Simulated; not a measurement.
# The cost of calculations on Si2H3OClF2

Si2H3OClF2 has 9 atoms, and is taken here with a charge of −1 and with spin multiplicity 2. A run at the PBE0/def2-SVPD level (168 basis functions) finished in 12 s, on 2 threads of an Intel Xeon Platinum 8259CL (Cascade Lake). Every run below took under a minute.

Neighbour distances: Si–Cl 2.06 Å, Si–F 1.61 Å, Si–O 1.63 to 1.66 Å, Si–H 1.47 to 1.48 Å. Single point, computed with an electronic-structure code. Settings: def2-SVPD (168 functions); unrestricted; no search from other starts. PBE0 took 12 s on 2 threads of an Intel Xeon Platinum 8259CL (Cascade Lake). Result: energy −1314.93750 hartree.

Another geometry was used too. Neighbour distances: Si–Cl 2.00 Å, Si–F 1.56 to 1.60 Å, Si–O 1.60 to 1.61 Å, Si–H 1.46 to 1.53 Å. The geometry need not be a minimum. Single point with forces, computed with an electronic-structure code. Settings: 6-31++G** (138 functions); unrestricted; no search from other starts. ωB97 took 37 s on 4 threads of an Intel Xeon Platinum 8175M (Skylake). Result: energy −1316.01547 hartree.

The PBE0/def2-SVPD run was launched with `dft run input.yaml --threads 2 --pin off --max-ram 4350MiB --events-out events.jsonl --progress --plain --runs-dir runs`.

Times are wall-clock times, each measured once on a host shared with other jobs, which makes it rough. The program was a development build of December 2026, and later builds may differ in speed. Results belong to these settings; their convergence is not shown here.
